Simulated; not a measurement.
What PBE and CCSD(T) cost for C2H4MgO

C2H4MgO has 8 atoms, and is taken here as neutral and with spin multiplicity 1. A run at the CCSD(T)/def2-TZVPP level (181 basis functions) took 85 s, on 2 threads of an Arm Neoverse V1.

Neighbour distances include: Mg–C 2.07 to 2.70 Å, C–O 1.36 Å, C–C 1.34 Å, Mg–H 1.70 Å. Single points, run with an electronic-structure code. Settings: def2-TZVPP (181 functions). Hardware for each run: 2 threads of an Arm Neoverse V1.

Method     Energy (hartree)  Correlation energy (hartree)  HOMO–LUMO gap (eV)  Wall time  Notes
PBE-D4     −353.61840        –                             –                   2.2 s
r²SCAN-D4  −353.81063        –                             –                   4.5 s
B3LYP-D4   −353.95907        –                             –                   2.9 s
PBE0-D4    −353.64164        –                             5.86                3.0 s
ωB97M-V    −353.85030        –                             –                   10 s
CCSD(T)    −353.36116        −0.82509                      –                   85 s       4 frozen orbitals

With matching settings and hardware, r²SCAN-D4 took about 2.0 times as long as PBE-D4, ωB97M-V about 4.5 times and CCSD(T) about 38 times.

The CCSD(T) run was launched with:
    dft run in.yaml --threads 2 --pin off --events-out ev --progress --plain --max-ram 4352MiB

Times are wall-clock times, each measured once on a host shared with other jobs, which makes it rough. The program was a development build of December 2026, and later builds may differ in speed. Unless noted, its times include a search for a lower state from other starts. Results belong to these settings; their convergence is not shown here.
